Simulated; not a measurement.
# What PBE and PBE0 cost for B4H3

B4H3 has 7 atoms, and is taken here with a charge of −1 and with spin multiplicity 3, which need not be its ground state. A run at the PBE0-D4/def2-TZVPD level (175 basis functions) needed 2.6 s, on 4 threads of an Arm Neoverse V1. Every run below took under ten seconds.

Neighbour distances: B–B 1.52 to 1.76 Å, B–H 1.17 to 1.18 Å. Single points, computed with an electronic-structure code. Settings: def2-TZVPD (175 functions); unrestricted; no search from other starts. Hardware for each run: 4 threads of an Arm Neoverse V1.
- PBE-D4 (started from an earlier run): 2.0 s; energy −100.96388 hartree
- r²SCAN-D4 (started from an earlier run): 3.7 s; energy −101.06494 hartree
- PBE0-D4: 2.6 s; energy −100.98397 hartree

No ratio to PBE-D4 is drawn for r²SCAN-D4 or PBE0-D4, because of different settings or a start from an earlier run. The highest filled level lies above zero in at least one run, where the extra charge is then held only by the finite basis.

The PBE0-D4 run was launched with `dft run in.yaml --threads 4 --pin off --events-out ev --progress --plain --max-ram 3916MiB`.

Each time is the wall time of a single run on a host shared with other jobs, which makes it rough. The times of the program are those of a development build of December 2026. Results belong to these settings; their convergence is not shown here.
